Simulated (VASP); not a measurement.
# AlH7 at 2 levels of theory: results, times and hardware

The system is a crystal of composition AlH7. A run at the r²SCAN level (8 atoms, 8×8×4 k mesh) took 3.2 min in VASP, with 1 MPI rank on an Intel Xeon.

Cell: 8 atoms, space group P4mm, edges of 3.393, 3.393 and 8.441 Å, angles of 90°, 12.15 Å³ per atom. Single points with forces and stress, run with VASP 6.6.1. Settings: an 8×8×4 k mesh; no spin polarisation.

| Method | Basis | Gap (eV) | Pressure (GPa) | Largest force (eV/Å) | Wall time | Hardware | Notes |
| --- | --- | --- | --- | --- | --- | --- | --- |
| PBE | PAW (Al, H), 520 eV | 1.52 | −0.2 | 0.014 | 35 s | 1 MPI rank, Intel Xeon 6975P-C (Granite Rapids) |  |
| r²SCAN | PAW (Al, H), 550 eV | 1.96 | −1.1 | 0.318 | 3.2 min | 1 MPI rank, Intel Xeon | also fields on a grid |

No cost ratio is given, since the runs differ in hardware and settings. The time of r²SCAN includes a first step with PBE, which took 32 s.

Each step of the r²SCAN run was launched with `mpirun -np 1 vasp_std > vasp.out`.

Each time is the wall time of a single run on a shared host, where other jobs can slow it. Gaps are read on the k mesh, which can miss the band edges. The results hold for the settings shown, and need not be converged.
